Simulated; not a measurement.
# The cost of calculations on C5H5NS

C5H5NS (SMILES N#CC1C=CSC1) has 12 atoms, and is taken here as neutral and with spin multiplicity 1. A run at the r²SCAN-D4/def2-SVP level (127 basis functions) took 2.3 s, on 2 threads of an Intel Xeon at 2.7 GHz. Every run below took under ten seconds.

Neighbour distances: C–S 1.74 to 1.84 Å, C–N 1.14 Å, C–C 1.32 to 1.54 Å, C–H 1.07 to 1.10 Å. Single points, run with an electronic-structure code. Each one ran with 2 threads of an Intel Xeon at 2.7 GHz.

| Method | Basis | Energy (hartree) | Wall time | Notes |
| --- | --- | --- | --- | --- |
| r²SCAN-D4 | def2-SVP (127 functions) | −645.95661 | 2.3 s | no search from other starts |
| HF | STO-3G (44 functions) | −636.82001 | 0.28 s |  |

No cost ratio is given, since the runs differ in settings.

The r²SCAN-D4/def2-SVP run was launched with `dft run input.yaml --threads 2 --pin off --max-ram 4350MiB --events-out events.jsonl --progress --plain --runs-dir runs`.

Each time is the wall time of a single run on a shared host, where other jobs can slow it. The times of the program are those of a development build of December 2026. Unless noted, its times include a search for a lower state from other starts. Results belong to these settings; their convergence is not shown here.
